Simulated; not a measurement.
What PBE and HSE06 cost for B19N17

The system is a supercell of composition B19N17 with a charge of −2 per cell. A run at the HSE06 level (36 atoms, 1×1×1 shifted k mesh) needed 6.0 s, on 8 threads of an AMD EPYC 9R45 (Zen 5), building on an earlier run. Every run below took under ten seconds.

Cell: 36 atoms, edges of 7.465, 7.465 and 6.495 Å, angles of 90°, 90° and 120°, 8.71 Å³ per atom. Single points with forces, run with an electronic-structure code. Settings: a 1×1×1 shifted k mesh; no spin polarisation. Each run used 8 threads of an AMD EPYC 9R45 (Zen 5).

Method  Basis                         Gap (eV)  Largest force (eV/Å)  Wall time  Notes
PBE     PAW (an earlier set), 550 eV  2.84      0.018                 1.3 s
r²SCAN  PAW (an earlier set), 500 eV  3.24      0.175                 1.6 s
HSE06   PAW (an earlier set), 420 eV  3.93      0.173                 6.0 s      started from an earlier run; also populations and analysis of states

No ratio to PBE is drawn for r²SCAN or HSE06, since the runs differ in settings.

The HSE06 run was launched with:
    dft run input.yaml --threads 8 --pin off --max-ram 18841MiB --backend cpu --events-out ev --progress --plain --runs-dir out

Times are wall-clock times, each measured once on a shared host, where other jobs can slow it. The times of the program are those of a development build of December 2026. Gaps lie between the cell's highest filled and lowest empty level on the k mesh. The 1×1×1 mesh is coarse, and a denser one would cost more. The results hold for the settings shown, and need not be converged.
